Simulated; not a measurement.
# How long does PBE0 take for C5H6O2Si?

C5H6O2Si (SMILES O=CC1=C[SiH](O)C=C1) has 14 atoms, and is taken here as neutral and with spin multiplicity 3, which need not be its ground state. A run at the PBE0/def2-SVPD level (218 basis functions) needed 14 s, on 4 threads of an Arm Neoverse V1. Every run below took under a minute.

Neighbour distances include: Si–O 1.67 Å, Si–C 1.88 to 1.89 Å, C–O 1.21 Å, C–C 1.35 to 1.49 Å. Single point, computed with an electronic-structure code. Settings: def2-SVPD (218 functions); unrestricted. PBE0 took 14 s on 4 threads of an Arm Neoverse V1. Result: energy −633.16244 hartree.

Another geometry was used too. Neighbour distances include: Si–O 1.62 Å, Si–C 1.89 to 1.90 Å, C–O 1.21 Å, C–C 1.34 to 1.47 Å. Single point, computed with an electronic-structure code. Settings: def2-SVP (146 functions); unrestricted; no search from other starts. r²SCAN-D4 took 6.0 s on 4 threads of an Arm Neoverse V1. Result: energy −633.43772 hartree.

The PBE0/def2-SVPD run was launched with `dft run input.yaml --threads 4 --pin off --max-ram 7830MiB --events-out events.jsonl --progress --plain --runs-dir runs`.

Times are wall-clock times, each measured once on a host shared with other jobs, which makes it rough. The times of the program are those of a development build of December 2026. Unless noted, its times include a search for a lower state from other starts. Results belong to these settings; their convergence is not shown here.
